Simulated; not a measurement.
C72: results and run times by method

The system is a slab of composition C72. A run at the r²SCAN level (72 atoms, 2×2×1 k mesh) finished in 40 s, on 8 threads of an Intel Xeon Platinum 8375C (Ice Lake). Every run below took under a minute.

Cell: 72 atoms, edges of 14.760, 14.760 and 18.000 Å, angles of 90°, 90° and 120°. Single points with forces, computed with an electronic-structure code. Settings: a 2×2×1 k mesh; no spin polarisation. Each one ran with 8 threads of an Intel Xeon Platinum 8375C (Ice Lake).

Method  Basis        Gap (eV)  Wall time
LDA     PAW, 420 eV  none      14 s
PBE     PAW, 420 eV  none      14 s
r²SCAN  PAW, 500 eV  none      40 s

No ratio to PBE is drawn for r²SCAN, since the runs differ in settings.

The r²SCAN run was launched with:
    dft run input.yaml --threads 8 --pin off --max-ram 24576MiB --backend cpu --events-out ev --progress --plain --runs-dir out

Each time is the wall time of a single run on a shared host, where other jobs can slow it. The program was a development build of December 2026, and later builds may differ in speed. Results belong to these settings; their convergence is not shown here.
